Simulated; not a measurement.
# B14: results and run times by method

B14 has 14 atoms, and is taken here as neutral and with spin multiplicity 1. A run at the CCSD(T)/def2-SVP level (196 basis functions) finished in 2.8 min, on 4 threads of an Arm Neoverse V1, building on an earlier run. Every run below took under five minutes.

Neighbour distances: B–B 1.55 to 1.87 Å. Single points, run with an electronic-structure code. Settings: no search from other starts. Each run used 4 threads of an Arm Neoverse V1.

| Method | Basis | Energy (hartree) | Correlation energy (hartree) | HOMO–LUMO gap (eV) | Dipole (D) | Wall time | Notes |
| --- | --- | --- | --- | --- | --- | --- | --- |
| PBE-D4 | def2-TZVP (434 functions) | −347.18894 | – | 0.19 | 0.29 | 13 s | started from an earlier run; also forces |
| r²SCAN-D4 | def2-TZVP (434 functions) | −347.48892 | – | 0.34 | – | 17 s | started from an earlier run |
| HF | def2-TZVP (434 functions) | −345.22529 | – | 6.14 | – | 14 s | started from an earlier run |
| B3LYP-D4 | 6-31G (126 functions) | −347.52665 | – | 1.33 | – | 3.1 s |  |
| PBE0-D4 | def2-TZVP (434 functions) | −347.22971 | – | 1.58 | – | 29 s | started from an earlier run |
| PBE-QIDH | def2-TZVP (434 functions) | −347.11760 | – | – | – | 34 s | 14 frozen orbitals; started from an earlier run |
| CCSD(T) | def2-SVP (196 functions) | −346.14755 | −1.28141 | – | – | 2.8 min | 14 frozen orbitals; started from an earlier run |

No ratio to PBE-D4/def2-TZVP is drawn for the higher levels, since the runs differ in settings.

The CCSD(T)/def2-SVP run was launched with `dft run in.yaml --threads 4 --pin off --events-out ev --progress --plain --max-ram 6963MiB`.

Each time is the wall time of a single run on a host shared with other jobs, which makes it rough. The program was a development build of December 2026, and later builds may differ in speed. Results belong to these settings; their convergence is not shown here.
